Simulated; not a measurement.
# Timings for CH3BeBrSi: r²SCAN, CCSD(T) and more

CH3BeBrSi (SMILES [SiH2]=[CH][Be][Br]) has 7 atoms, and is taken here as neutral and with spin multiplicity 1. A run at the CCSD(T)/def2-TZVP level (153 basis functions) took 36 s, on 2 threads of an Arm Neoverse V1. Every run below took under a minute.

Neighbour distances include: Be–Br 1.97 Å, Si–C 1.71 Å, Be–C 1.63 Å, Si–H 1.49 Å. Single points, computed with an electronic-structure code. Each run used 2 threads of an Arm Neoverse V1.

| Method | Basis | Energy (hartree) | Correlation energy (hartree) | HOMO–LUMO gap (eV) | Dipole (D) | Wall time | Notes |
| --- | --- | --- | --- | --- | --- | --- | --- |
| PBE0 | def2-TZVPD (186 functions) | −2917.85597 | – | 5.11 | 2.52 | 6.0 s | also forces |
| CCSD(T) | def2-TZVP (153 functions) | −2916.32792 | −0.67215 | – | – | 36 s | 15 frozen orbitals |

No cost ratio is given, since the runs differ in settings.

Another geometry was used too. Neighbour distances include: Be–Br 1.97 Å, Si–C 1.77 Å, Be–C 1.65 Å, Si–H 1.46 Å. Single point, computed with an electronic-structure code. Settings: def2-SVP (88 functions); no search from other starts. r²SCAN-D4 took 1.5 s on 2 threads of an Arm Neoverse V1. Result: energy −2917.80932 hartree.

The CCSD(T)/def2-TZVP run was launched with `dft run input.yaml --threads 2 --pin off --max-ram 4350MiB --events-out events.jsonl --progress --plain --runs-dir runs`.

Each time is the wall time of a single run on a host shared with other jobs, which makes it rough. The program was a development build of December 2026, and later builds may differ in speed. Unless noted, its times include a search for a lower state from other starts. The results hold for the settings shown, and need not be converged.
